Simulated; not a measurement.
# CuGa16N16 at 4 levels of theory: results, times and hardware

The system is a supercell of composition CuGa16N16 with a charge of +1 per cell. A run at the HSE06 level (33 atoms, 1×1×1 shifted k mesh) took 26 s, on one NVIDIA H100 GPU and 2 threads of an AMD EPYC 7R13 (Zen 3). Every run below took under a minute.

Cell: 33 atoms, edges of 6.437, 6.437 and 10.487 Å, angles of 90°, 90° and 120°, 11.40 Å³ per atom. Single points with forces, run with an electronic-structure code. Settings: no spin polarisation. Hardware for each run: one NVIDIA H100 GPU and 2 threads of an AMD EPYC 7R13 (Zen 3).

| Method | Basis | k mesh | Gap (eV) | Largest force (eV/Å) | Wall time |
| --- | --- | --- | --- | --- | --- |
| LDA | PAW (an earlier set), 420 eV | 1×1×1 shifted | 3.66 | 0.213 | 10 s |
| PBE | PAW (an earlier set), 420 eV | 2×2×2 shifted | 2.50 | 0.125 | 11 s |
| r²SCAN | PAW (an earlier set), 500 eV | 1×1×1 shifted | 4.04 | 0.099 | 11 s |
| HSE06 | PAW (an earlier set), 420 eV | 1×1×1 shifted | 5.38 | 0.135 | 26 s |

No ratio to PBE is drawn for r²SCAN or HSE06, since the runs differ in settings. From LDA to HSE06 the gap goes from 3.66 to 5.38 eV. At one k point in this cell, the results of HSE06 may be off.

Times are wall-clock times, each measured once on a host shared with other jobs, which makes it rough. Other jobs may have used the GPU too. The times of the program are those of a development build of December 2026. Gaps lie between the cell's highest filled and lowest empty level on the k mesh. The 1×1×1 mesh is coarse, and a denser one would cost more. The results hold for the settings shown, and need not be converged.
